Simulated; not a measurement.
The cost of calculations on CH8AsNSi

CH8AsNSi (SMILES NC([SiH3])[AsH2]) has 12 atoms, and is taken here as neutral and with spin multiplicity 1. A run at the CCSD(T)/def2-TZVPP level (264 basis functions) needed 4.2 min, on 4 threads of an Arm Neoverse V1.

Neighbour distances include: C–As 1.99 Å, Si–C 1.88 Å, C–N 1.46 Å, As–H 1.52 Å. Single points, computed with an electronic-structure code. Each run used 4 threads of an Arm Neoverse V1.

Method     Basis                       Energy (hartree)  Correlation energy (hartree)  HOMO–LUMO gap (eV)  Dipole (D)  Wall time  Notes
PBE-D4     def2-TZVPP (264 functions)  −2622.45055       –                             4.82                1.52        3.2 s      also forces
r²SCAN-D4  def2-TZVPP (264 functions)  −2622.96762       –                             5.44                1.54        6.5 s      also forces
PBE0-D4    def2-TZVPP (264 functions)  −2622.55753       –                             7.08                –           4.1 s
ωB97M-V    def2-TZVPP (264 functions)  −2622.85398       –                             10.86               1.53        15 s       also forces
ωB97X-V    def2-TZVPP (264 functions)  −2622.78092       –                             11.27               –           10 s
B2PLYP     def2-TZVPP (264 functions)  −2622.47816       –                             –                   –           7.0 s      16 frozen orbitals
MP2        def2-QZVPP (513 functions)  −2621.30354       −1.11699                      –                   –           33 s       16 frozen orbitals
CCSD(T)    def2-TZVPP (264 functions)  −2621.00494       −0.87751                      –                   –           4.2 min    16 frozen orbitals

With matching settings and hardware, r²SCAN-D4/def2-TZVPP took about 2.0 times as long as PBE-D4/def2-TZVPP, and ωB97M-V/def2-TZVPP about 4.7 times. No ratio to PBE-D4/def2-TZVPP is drawn for the other higher levels, since the runs differ in settings.

The CCSD(T)/def2-TZVPP run was launched with:
    dft run in.yaml --threads 4 --pin off --events-out ev --progress --plain --max-ram 10444MiB

Times are wall-clock times, each measured once on a shared host, where other jobs can slow it. The program was a development build of December 2026, and later builds may differ in speed. Unless noted, its times include a search for a lower state from other starts. The results hold for the settings shown, and need not be converged.
